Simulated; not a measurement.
BH2F2: results and run times by method

BH2F2 has 5 atoms, and is taken here as neutral and with spin multiplicity 2. A geometry optimisation at the B3LYP-D4/def2-SVP level (52 basis functions) needed 9.0 s, on 2 threads of an Arm Neoverse V1.

Neighbour distances at the start: B–F 1.32 Å, B–H 1.20 Å. No bond of normal length joins BH2F and F, which come within 2.34 Å. Geometry optimisation, computed with an electronic-structure code. Settings: def2-SVP (52 functions); unrestricted. B3LYP-D4 took 9.0 s on 2 threads of an Arm Neoverse V1. Result: energy −225.47620 hartree, dipole 0.77 D.

Neighbour distances at the start: B–F 1.32 Å, B–H 1.21 to 1.22 Å. No bond of normal length joins BH2F and F, which come within 2.33 Å. Geometry optimisation, computed with an electronic-structure code. Settings: def2-SVP (52 functions); unrestricted. PBE-D4 took 14 s on 1 thread of an Arm Neoverse V1. Result: energy −225.22942 hartree, dipole 1.86 D.

The B3LYP-D4 run was launched with:
    dft run input.yaml --threads 2 --pin off --max-ram 3072MiB --backend cpu --events-out ev --progress --plain --runs-dir out

Times are wall-clock times, each measured once on a host shared with other jobs, which makes it rough. The program was a development build of December 2026, and later builds may differ in speed. Unless noted, its times include a search for a lower state from other starts. The results hold for the settings shown, and need not be converged.
